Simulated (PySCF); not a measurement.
# The cost of calculations on C2H3Br3Si

C2H3Br3Si (SMILES C=C[Si](Br)(Br)Br) has 9 atoms, and is taken here as neutral and with spin multiplicity 1. An NMR calculation at the B3LYP/pcSseg-1 level (196 basis functions) finished in 62 s in PySCF, on 1 thread of an Arm Neoverse N1. Every run below took under five minutes.

Neighbour distances: Si–Br 2.21 to 2.22 Å, Si–C 1.86 Å, C–C 1.34 Å, C–H 1.10 Å. NMR calculations, computed with PySCF 2.14.0 (with in-house routines). Settings: pcSseg-1 (196 functions); density fitting. Each one ran with 1 thread of an Arm Neoverse N1.

| Method | Mean C shielding (ppm) | Mean H shielding (ppm) | HOMO–LUMO gap (eV) | Wall time | Notes |
| --- | --- | --- | --- | --- | --- |
| B3LYP | 29.7 | 24.92 | 6.36 | 62 s |  |
| PBE0 | 35.0 | 24.65 | 6.80 | 79 s | also field gradients and fields on a grid |

No ratio is drawn from the two times, since the runs differ in settings.

Times are wall-clock times, each measured once on a host shared with other jobs, which makes it rough. The results hold for the settings shown, and need not be converged.
